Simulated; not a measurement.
What PBE and PBE0 cost for C32H16ClN8Sc

C32H16ClN8Sc has 58 atoms, and is taken here as neutral and with spin multiplicity 3, which need not be its ground state. A run at the PBE0-D4/def2-SVP level (689 basis functions) finished in 44 s, on one NVIDIA H100 GPU and 4 threads of an AMD EPYC 7R13 (Zen 3). Every run below took under a minute.

Neighbour distances include: Sc–Cl 2.31 Å, Sc–N 2.14 Å, C–N 1.33 to 1.38 Å, C–C 1.40 to 1.46 Å. Single points, run with an electronic-structure code. Settings: def2-SVP (689 functions); unrestricted; no search from other starts; density fitting. Hardware for each run: one NVIDIA H100 GPU and 4 threads of an AMD EPYC 7R13 (Zen 3).

Method   Energy (hartree)  Wall time  Notes
PBE-D4   −2884.58237       19 s       started from an earlier run
PBE0-D4  −2884.71762       44 s

No ratio is drawn from the two times, since the runs differ in settings.

The PBE0-D4 run was launched with:
    dft run in.yaml --threads 4 --pin off --events-out ev --progress --plain --max-ram 66560MiB --backend cuda --devices 0, --max-vram 37GiB

Each time is the wall time of a single run on a shared host, where other jobs can slow it. Other jobs may have used the GPU too. The program was a development build of December 2026, and later builds may differ in speed. Results belong to these settings; their convergence is not shown here.
